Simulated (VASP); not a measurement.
# The cost of calculations on Al2O3

The system is a periodic cell of composition Al2O3. A run at the r²SCAN level (40 atoms, 4×4×4 k mesh) finished in 17 min in VASP, with 1 MPI rank on an Intel Xeon 6975P-C (Granite Rapids).

Cell: 40 atoms, space group Ia-3, edges of 7.686 Å, angles of 109.5°, 8.74 Å³ per atom. Single points with forces, stress and field gradients, computed with VASP 6.6.1. Settings: plane waves to 520 eV with PAW (Al, O); a 4×4×4 k mesh; no spin polarisation.
- PBE: 13 min with 1 MPI rank on an Intel Xeon Platinum 8259CL (Cascade Lake); gap 5.56 eV, pressure 8.1 GPa, largest force 0.105 eV/Å
- r²SCAN: 17 min with 1 MPI rank on an Intel Xeon 6975P-C (Granite Rapids); gap 6.37 eV, pressure 0.4 GPa, largest force 0.020 eV/Å

No cost ratio is given, since the runs differ in hardware and settings. From PBE to r²SCAN the gap goes from 5.56 to 6.37 eV. The time of r²SCAN includes a first step with PBE, which took 4.5 min.

Each step of the r²SCAN run was launched with `mpirun -np 1 vasp_std > vasp.out`.

Each time is the wall time of a single run on a host shared with other jobs, which makes it rough. Gaps are read on the k mesh, which can miss the band edges. The results hold for the settings shown, and need not be converged.
